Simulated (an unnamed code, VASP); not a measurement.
# MgTiCl6: PBEsol and r²SCAN

The system is a crystal of composition MgTiCl6. A relaxation of cell and atoms at the r²SCAN+rVV10 level (8 atoms, 6×6×4 k mesh) finished in 2.5 min in the unnamed code, on 4 threads of an Intel Xeon at 2.5 GHz (Skylake/Cascade Lake).

Starting cell: 8 atoms, space group P4/mmm, edges of 4.342, 4.342 and 7.636 Å, angles of 90°, 18.00 Å³ per atom. Relaxation of cell and atoms, run with the unnamed code. Settings: plane waves to 500 eV with PAW; a 6×6×4 k mesh; no spin polarisation. r²SCAN+rVV10 took 2.5 min on 4 threads of an Intel Xeon at 2.5 GHz (Skylake/Cascade Lake). Result: relaxed volume 18.61 Å³/atom, gap 0.03 eV.

Another cell: 8 atoms, space group P4/mmm, edges of 4.242, 4.242 and 8.596 Å, angles of 90°, 19.34 Å³ per atom. Single point with forces and stress, computed with VASP 6.6.1. Settings: plane waves to 600 eV with PAW (Cl, Mg, Ti_sv); a 4×4×2 k mesh; no spin polarisation; PBEsol. Result: no gap, pressure 0.0 GPa.

The r²SCAN+rVV10 run was launched with `dft run input.yaml --threads 4 --pin off --max-ram 4608MiB --backend cpu --events-out ev --progress --plain --runs-dir out`.

Each time is the wall time of a single run on a host shared with other jobs, which makes it rough. The times of the unnamed code are those of a development build of December 2026. Gaps are read on the k mesh, which can miss the band edges. Results belong to these settings; their convergence is not shown here.
